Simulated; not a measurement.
What PBE and RPA@PBE cost for Ag2I

Ag2I has 3 atoms, and is taken here with a charge of +1 and with spin multiplicity 5, which need not be its ground state. A run at the RPA@PBE/def2-TZVP level (130 basis functions) took 8.0 s, on 4 threads of an Intel Xeon Platinum 8488C (Sapphire Rapids), building on an earlier run. Every run below took under five minutes.

Neighbour distances: Ag–I 3.33 Å. Single points, run with an electronic-structure code. Settings: unrestricted; no search from other starts. Hardware for each run: 4 threads of an Intel Xeon Platinum 8488C (Sapphire Rapids).

Method      Basis                      Energy (hartree)  Correlation energy (hartree)  Wall time  Notes
PBE-D4      def2-TZVP (130 functions)  −591.30072        –                             13 s       core potential; started from an earlier run
B97M-V      def2-TZVP (130 functions)  −591.24625        –                             59 s       core potential; started from an earlier run
r²SCAN-D4   def2-TZVP (130 functions)  −591.48741        –                             44 s       core potential; started from an earlier run
HF          STO-3G (81 functions)      −17143.73687      –                             4.5 s
PBE0-D4     def2-TZVP (130 functions)  −591.26889        –                             3.7 s      core potential; started from an earlier run
r²SCAN0-D4  def2-TZVP (130 functions)  −591.36793        –                             9.5 s      core potential; started from an earlier run
r²SCANh-D4  def2-TZVP (130 functions)  −591.43857        –                             30 s       core potential; started from an earlier run
B2PLYP      def2-TZVP (130 functions)  −590.79865        –                             5.5 s      4 frozen orbitals; core potential; started from an earlier run
MP2         def2-TZVP (130 functions)  −589.89731        −1.37513                      2.1 s      4 frozen orbitals; core potential; started from an earlier run
RPA@PBE     def2-TZVP (130 functions)  −590.28706        −1.87382                      8.0 s      4 frozen orbitals; core potential; started from an earlier run

No ratio to PBE-D4/def2-TZVP is drawn for the higher levels, because of a start from an earlier run.

The RPA@PBE/def2-TZVP run was launched with:
    dft run in.yaml --threads 4 --pin off --events-out ev --progress --plain --max-ram 3916MiB

Times are wall-clock times, each measured once on a shared host, where other jobs can slow it. The program was a development build of December 2026, and later builds may differ in speed. Results belong to these settings; their convergence is not shown here.
